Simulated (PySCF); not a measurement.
# How long does B3LYP take for C4H5NSe?

C4H5NSe (SMILES Cc1cc[se]n1) has 11 atoms, and is taken here as neutral and with spin multiplicity 1. An NMR calculation at the B3LYP/pcSseg-1 level (151 basis functions) took 14 s in PySCF, on 1 thread of an Arm Neoverse V1. Every run below took under a minute.

Neighbour distances include: N–Se 1.81 Å, C–Se 1.85 Å, C–N 1.31 Å, C–C 1.36 to 1.50 Å. NMR calculations, run with PySCF 2.14.0 (with in-house routines). Settings: pcSseg-1 (151 functions); density fitting. Each one ran with 1 thread of an Arm Neoverse V1.
- B97-D: 21 s; mean C shielding 62.6 ppm, mean H shielding 26.76 ppm, HOMO–LUMO gap 4.19 eV
- KT3: 22 s; mean C shielding 71.0 ppm, mean H shielding 26.70 ppm, HOMO–LUMO gap 4.23 eV
- B3LYP: 14 s; mean C shielding 56.4 ppm, mean H shielding 26.71 ppm, HOMO–LUMO gap 5.63 eV
- PBE0: 13 s; mean C shielding 62.3 ppm, mean H shielding 26.53 ppm, HOMO–LUMO gap 6.03 eV
- mPW1PW91: 13 s; mean C shielding 61.1 ppm, mean H shielding 26.59 ppm, HOMO–LUMO gap 6.03 eV

On like hardware and at like settings, PBE0 took about 0.62 times as long as B97-D. A ratio under one can come from fewer iterations or a quieter host.

Each time is the wall time of a single run on a host shared with other jobs, which makes it rough. Results belong to these settings; their convergence is not shown here.
